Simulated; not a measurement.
# How long does r²SCAN take for C2H2P2?

C2H2P2 (SMILES C1=C2P=[PH]12) has 6 atoms, and is taken here as neutral and with spin multiplicity 1. A run at the r²SCAN-D4/def2-SVP level (74 basis functions) took 1.8 s, on 1 thread of an Arm Neoverse V2. Every run below took under ten seconds.

Neighbour distances include: P–P 2.25 Å, C–P 1.69 to 2.00 Å, C–C 1.31 Å, P–H 1.41 Å. Single points, run with an electronic-structure code. Each one ran with 1 thread of an Arm Neoverse V2.

| Method | Basis | Energy (hartree) | Wall time | Notes |
| --- | --- | --- | --- | --- |
| r²SCAN-D4 | def2-SVP (74 functions) | −759.63164 | 1.8 s | no search from other starts |
| HF | STO-3G (30 functions) | −749.61347 | 0.14 s |  |

No ratio is drawn from the two times, since the runs differ in settings.

The r²SCAN-D4/def2-SVP run was launched with `dft run input.yaml --threads 1 --pin off --max-ram 2610MiB --events-out events.jsonl --progress --plain --runs-dir runs`.

Each time is the wall time of a single run on a host shared with other jobs, which makes it rough. The times of the program are those of a development build of December 2026. Unless noted, its times include a search for a lower state from other starts. Results belong to these settings; their convergence is not shown here.
